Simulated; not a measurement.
# NaGeH3S at 6 levels of theory: results, times and hardware

NaGeH3S has 6 atoms, and is taken here as neutral and with spin multiplicity 1. A run at the CCSD(T)/def2-TZVPP level (164 basis functions) needed 48 s, on 2 threads of an Arm Neoverse V1. Every run below took under a minute.

Neighbour distances include: Ge–S 2.44 Å, Na–Ge 2.88 Å, Na–S 2.65 Å, Ge–H 1.64 to 1.65 Å. Single points, computed with an electronic-structure code. Settings: def2-TZVPP (164 functions). Each one ran with 2 threads of an Arm Neoverse V1.

| Method | Energy (hartree) | Correlation energy (hartree) | HOMO–LUMO gap (eV) | Wall time | Notes |
| --- | --- | --- | --- | --- | --- |
| PBE-D4 | −2638.74536 | – | – | 2.2 s |  |
| r²SCAN-D4 | −2639.28181 | – | – | 5.5 s |  |
| B3LYP-D4 | −2639.43832 | – | – | 3.2 s |  |
| PBE0-D4 | −2638.84571 | – | 4.04 | 3.0 s |  |
| ωB97M-V | −2639.18469 | – | – | 13 s |  |
| CCSD(T) | −2637.21874 | −0.67288 | – | 48 s | 15 frozen orbitals |

At the same numerical settings on the same kind of machine, r²SCAN-D4 took about 2.6 times as long as PBE-D4, ωB97M-V about 6.0 times and CCSD(T) about 22 times.

The CCSD(T) run was launched with `dft run in.yaml --threads 2 --pin off --events-out ev --progress --plain --max-ram 4352MiB`.

Each time is the wall time of a single run on a shared host, where other jobs can slow it. The program was a development build of December 2026, and later builds may differ in speed. Unless noted, its times include a search for a lower state from other starts. Results belong to these settings; their convergence is not shown here.
